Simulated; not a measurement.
# The cost of calculations on C3H10BeSi

C3H10BeSi has 15 atoms, and is taken here as neutral and with spin multiplicity 1. A run at the r²SCAN-D4/def2-SVP level (119 basis functions) took 3.9 s, on 2 threads of an Intel Xeon at 2.7 GHz. Every run below took under ten seconds.

Neighbour distances include: Si–C 1.86 Å, C–C 1.52 Å, Be–C 1.55 Å, Si–H 1.47 to 1.48 Å. No bond of normal length joins C2H6 and CH4BeSi, which come within 2.69 Å. Single points, computed with an electronic-structure code. Each run used 2 threads of an Intel Xeon at 2.7 GHz.

| Method | Basis | Energy (hartree) | Wall time | Notes |
| --- | --- | --- | --- | --- |
| r²SCAN-D4 | def2-SVP (119 functions) | −424.11242 | 3.9 s | no search from other starts |
| HF | STO-3G (39 functions) | −417.89249 | 0.73 s |  |

No cost ratio is given, since the runs differ in settings.

The r²SCAN-D4/def2-SVP run was launched with `dft run input.yaml --threads 2 --pin off --max-ram 4350MiB --events-out events.jsonl --progress --plain --runs-dir runs`.

Each time is the wall time of a single run on a shared host, where other jobs can slow it. The program was a development build of December 2026, and later builds may differ in speed. Unless noted, its times include a search for a lower state from other starts. The results hold for the settings shown, and need not be converged.
